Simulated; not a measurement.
# The cost of calculations on VSi

VSi has 2 atoms, and is taken here with a charge of +1 and with spin multiplicity 3, which need not be its ground state. A run at the RPA@PBE/def2-TZVPP level (106 basis functions) needed 67 s, on one NVIDIA H100 GPU and 2 threads of an AMD EPYC 7R13 (Zen 3). Every run below took under five minutes.

Neighbour distances: V–Si 2.38 Å. Single points, computed with an electronic-structure code. Settings: def2-TZVPP (106 functions); unrestricted.

| Method | Energy (hartree) | Correlation energy (hartree) | Wall time | Hardware | Notes |
| --- | --- | --- | --- | --- | --- |
| PBE | −1232.72505 | – | 50 s | 1 × NVIDIA H100 + 2 threads, AMD EPYC 7R13 (Zen 3) |  |
| r²SCAN | −1233.03974 | – | 38 s | 1 × NVIDIA H100 + 2 threads, AMD EPYC 7R13 (Zen 3) |  |
| HF | −1231.52490 | – | 49 s | 1 thread, AMD EPYC 7R13 (Zen 3) |  |
| B3LYP | −1233.13019 | – | 22 s | 1 × NVIDIA H100 + 2 threads, AMD EPYC 7R13 (Zen 3) |  |
| PBE0 | −1232.76481 | – | 23 s | 1 × NVIDIA H100 + 2 threads, AMD EPYC 7R13 (Zen 3) |  |
| ωB97M-V | −1233.00964 | – | 46 s | 1 × NVIDIA H100 + 2 threads, AMD EPYC 7R13 (Zen 3) |  |
| B2PLYP | −1232.70478 | – | 17 s | 1 × NVIDIA H100 + 2 threads, AMD EPYC 7R13 (Zen 3) | 14 frozen orbitals |
| RPA@PBE | −1231.80178 | −0.40272 | 67 s | 1 × NVIDIA H100 + 2 threads, AMD EPYC 7R13 (Zen 3) | 14 frozen orbitals |

No ratio to PBE is drawn for the higher levels, because of searches for a lower state. ⟨S²⟩ of the unrestricted determinant reaches 3.81, against 2.00 for a pure spin state.

The RPA@PBE run was launched with `dft run in.yaml --threads 2 --pin off --events-out ev --progress --plain --max-ram 24576MiB --backend cuda --devices 0, --max-vram 18GiB`.

Each time is the wall time of a single run on a host shared with other jobs, which makes it rough. Other jobs may have used the GPU too. The program was a development build of December 2026, and later builds may differ in speed. Unless noted, its times include a search for a lower state from other starts. The results hold for the settings shown, and need not be converged.
